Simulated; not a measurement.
# What PBEsol and HSE06 cost for Ga33N32

The system is a supercell of composition Ga33N32 with a charge of +2 per cell. A run at the HSE06 level (65 atoms, 1×1×1 shifted k mesh) took 46 s, on one NVIDIA GB300 GPU and 8 threads of an Arm Neoverse V2.

Cell: 65 atoms, edges of 8.996 Å, angles of 90°, 11.20 Å³ per atom. Single point with forces, populations and analysis of states, run with an electronic-structure code. Settings: plane waves to 420 eV with PAW; a 1×1×1 shifted k mesh; spin-polarised; symmetry off. HSE06 took 46 s on one NVIDIA GB300 GPU and 8 threads of an Arm Neoverse V2. Result: gap 0.42 eV, largest force 0.205 eV/Å, net moment 1.00 μB.

At one k point in this cell, the results of HSE06 may be off.

Starting cell: 65 atoms, edges of 8.996 Å, angles of 90°, 11.20 Å³ per atom. Its atoms' positions may differ from those above. Relaxation of the atoms, run with an electronic-structure code. Further output: populations. Settings: plane waves to 420 eV with PAW; a 1×1×1 shifted k mesh; spin-polarised; symmetry off. PBEsol took 22 s on one NVIDIA GB300 GPU and 8 threads of an Arm Neoverse V2. Result: gap 0.06 eV, net moment 0.90 μB.

The HSE06 run was launched with `dft run in.yaml --threads 8 --pin off --max-ram 118750MiB --runs-dir r --events-out ev --progress --plain --backend cuda --devices 0,`.

Times are wall-clock times, each measured once on a shared host, where other jobs can slow it. Other jobs may have used the GPU too. The program was a development build of December 2026, and later builds may differ in speed. With spin, its times can include a search for a lower state. Gaps lie between the cell's highest filled and lowest empty level on the k mesh. The 1×1×1 mesh is coarse, and a denser one would cost more. Results belong to these settings; their convergence is not shown here.
